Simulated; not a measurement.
# KSe2: results and run times by method

The system is a crystal of composition KSe2. A run at the r²SCAN level (3 atoms, 12×12×10 k mesh) took 93 s, on 1 thread of an Arm Neoverse V2. Every run below took under five minutes.

Cell: 3 atoms, space group P4/mmm, edges of 4.030, 4.030 and 5.386 Å, angles of 90°, 29.16 Å³ per atom. Single points with forces and stress, computed with an electronic-structure code. Settings: no spin polarisation. Each run used 1 thread of an Arm Neoverse V2.

| Method | Basis | k mesh | Gap (eV) | Pressure (GPa) | Wall time | Notes |
| --- | --- | --- | --- | --- | --- | --- |
| PBE | PAW, 420 eV | 4×4×4 | none | 0.1 | 1.9 s |  |
| r²SCAN | PAW, 500 eV | 12×12×10 | none | −0.8 | 93 s | also bands on a path, DOS, Bader charges, populations and fields on a grid |

No ratio is drawn from the two times, since the runs differ in settings.

The r²SCAN run was launched with `dft run input.yaml --threads 1 --pin off --max-ram 3072MiB --backend cpu --events-out ev --progress --plain --runs-dir out`.

Each time is the wall time of a single run on a shared host, where other jobs can slow it. The times of the program are those of a development build of December 2026. The results hold for the settings shown, and need not be converged.
